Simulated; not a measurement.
# The cost of calculations on SnNH5O

SnNH5O has 8 atoms, and is taken here as neutral and with spin multiplicity 1. A run at the CCSD(T)/def2-TZVPP level (182 basis functions) took 42 s, on 4 threads of an Arm Neoverse V2. Every run below took under a minute.

Neighbour distances include: Sn–O 1.97 Å, Sn–N 2.02 Å, Sn–H 1.70 to 1.71 Å, O–H 0.96 Å. The geometry need not be a minimum. Single points, run with an electronic-structure code. Settings: core potential. Each run used 4 threads of an Arm Neoverse V2.

| Method | Basis | Energy (hartree) | Correlation energy (hartree) | HOMO–LUMO gap (eV) | Wall time | Notes |
| --- | --- | --- | --- | --- | --- | --- |
| LDA | def2-TZVPP (182 functions) | −345.99156 | – | – | 0.65 s |  |
| PBE-D4 | def2-TZVPP (182 functions) | −347.20097 | – | – | 1.1 s |  |
| B97M-V | def2-TZVPP (182 functions) | −347.32394 | – | – | 4.0 s |  |
| r²SCAN-D4 | def2-TZVPP (182 functions) | −347.36522 | – | – | 1.9 s |  |
| B3LYP-D4 | def2-TZVPP (182 functions) | −347.43876 | – | – | 1.4 s |  |
| PBE0-D4 | def2-TZVPP (182 functions) | −347.21350 | – | 7.22 | 1.3 s |  |
| ωB97M-V | def2-TZVPP (182 functions) | −347.25056 | – | – | 4.5 s |  |
| PBE-QIDH | def2-TZVPP (182 functions) | −346.99927 | – | – | 2.7 s | 6 frozen orbitals |
| MP2 | def2-QZVPP (346 functions) | −346.69896 | −1.04800 | – | 7.5 s | 6 frozen orbitals |
| RPA@PBE | def2-TZVPP (182 functions) | −346.80905 | −1.21560 | – | 2.9 s | 6 frozen orbitals |
| CCSD(T) | def2-TZVPP (182 functions) | −346.47932 | −0.83767 | – | 42 s | 6 frozen orbitals |

At the same numerical settings on the same kind of machine, PBE-QIDH/def2-TZVPP took about 2.5 times as long as PBE-D4/def2-TZVPP, RPA@PBE/def2-TZVPP about 2.8 times and CCSD(T)/def2-TZVPP about 40 times. No ratio to PBE-D4/def2-TZVPP is drawn for MP2/def2-QZVPP, since the runs differ in settings.

The CCSD(T)/def2-TZVPP run was launched with `dft run in.yaml --threads 4 --pin off --events-out ev --progress --plain --max-ram 9574MiB`.

Each time is the wall time of a single run on a host shared with other jobs, which makes it rough. The program was a development build of December 2026, and later builds may differ in speed. Unless noted, its times include a search for a lower state from other starts. Results belong to these settings; their convergence is not shown here.
